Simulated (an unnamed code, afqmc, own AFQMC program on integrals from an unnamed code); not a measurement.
# AlNH2 at 15 levels of theory: results, times and hardware

AlNH2 has 4 atoms, and is taken here as neutral and with spin multiplicity 1.

Neighbour distances: Al–N 1.80 Å, N–H 1.01 Å. Single points, computed with the unnamed code.

| Method | Basis | Energy (hartree) | Correlation energy (hartree) | HOMO–LUMO gap (eV) | Wall time | Hardware | Notes |
| --- | --- | --- | --- | --- | --- | --- | --- |
| BLYP | 6-31G (26 functions) | −298.33988 | – | – | 0.34 s | 1 thread, AMD EPYC 7R13 (Zen 3) |  |
| PBE | 6-31G (26 functions) | −298.14708 | – | 3.18 | 0.37 s | 1 thread, AMD EPYC 7R13 (Zen 3) |  |
| r²SCAN | 6-31G (26 functions) | −298.28885 | – | – | 0.70 s | 1 thread, AMD EPYC 7R13 (Zen 3) |  |
| HF | 6-31G (26 functions) | −297.50261 | – | – | 0.21 s | 1 thread, AMD EPYC 7R13 (Zen 3) | unrestricted |
| B3LYP | 6-31G (26 functions) | −298.37662 | – | – | 0.39 s | 1 thread, AMD EPYC 7R13 (Zen 3) |  |
| PBE0 | 6-31G (26 functions) | −298.17195 | – | 4.83 | 0.37 s | 1 thread, AMD EPYC 7R13 (Zen 3) |  |
| ωB97M-V | 6-31G (26 functions) | −298.31800 | – | 8.52 | 1.3 s | 1 thread, AMD EPYC 7R13 (Zen 3) |  |
| B2PLYP | 6-31G (26 functions) | −298.15178 | – | – | 0.52 s | 1 thread, AMD EPYC 7R13 (Zen 3) | 6 frozen orbitals |
| RPA@PBE | 6-31G (26 functions) | −297.73504 | −0.24586 | – | 0.55 s | 1 thread, AMD EPYC 7R13 (Zen 3) | 6 frozen orbitals |
| CCSD(T) | 6-31G (26 functions) | −297.66604 | −0.16343 | – | 0.25 s | 1 thread, AMD EPYC 7R13 (Zen 3) | 6 frozen orbitals |
| CCSD(T) | def2-QZVPPD (205 functions) | −297.91075 | −0.32425 | – | 1.5 s | 1 × NVIDIA H100 + 1 thread, AMD EPYC 7R13 (Zen 3) | 6 frozen orbitals |
| BCCD(T) | 6-31G (26 functions) | −297.66610 | −0.16349 | – | 0.28 s | 1 thread, AMD EPYC 7R13 (Zen 3) | 6 frozen orbitals |
| CCSDT(Q) | 6-31G (26 functions) | −297.66687 | −0.16425 | – | 0.79 s | 1 thread, AMD EPYC 7R13 (Zen 3) | 6 frozen orbitals |
| CCSDTQ | 6-31G (26 functions) | −297.66682 | −0.16420 | – | 8.5 s | 1 thread, AMD EPYC 7R13 (Zen 3) | 6 frozen orbitals |
| full CI | 6-31G (26 functions) | −297.66684 | – | – | 13 s | 1 × NVIDIA H100 + 2 threads, AMD EPYC 7R13 (Zen 3) | 6 frozen orbitals |

With matching settings and hardware, CCSDTQ/6-31G took about 6.4 times as long as ωB97M-V/6-31G. No ratio to ωB97M-V/6-31G is drawn for the other higher levels, because of different hardware or settings or a very short run. CCSDTQ/6-31G lies 0.78 millihartree below CCSD(T)/6-31G.

The geometry is the same as above. Single point, run with afqmc (an in-house AFQMC program). Settings: cc-pVTZ (92 functions); unrestricted; 10 correlated electrons; integrals made beforehand. AFQMC/HF (phaseless, with the HF trial state; statistical error 0.95 millihartree) result: energy −297.88653 hartree.

The AFQMC/HF/cc-pVTZ run was launched with `afqmc ham --method phaseless --trial hf --walkers 1800 --populations 20 --least-time 40 --time-step 0.005 --steps-per-block 20 --equilibration-blocks 112 --max-blocks 4000 --target-error 0.0009500000000000001 --factor-cut 1e-05 --start spin_pure --seed 7012 --taylor-order 6`.

Times are wall-clock times, each measured once on a shared host, where other jobs can slow it. Other jobs may have used the GPU too. The times of the unnamed code are those of a development build of December 2026. Unless noted, its times include a search for a lower state from other starts. The results hold for the settings shown, and need not be converged.
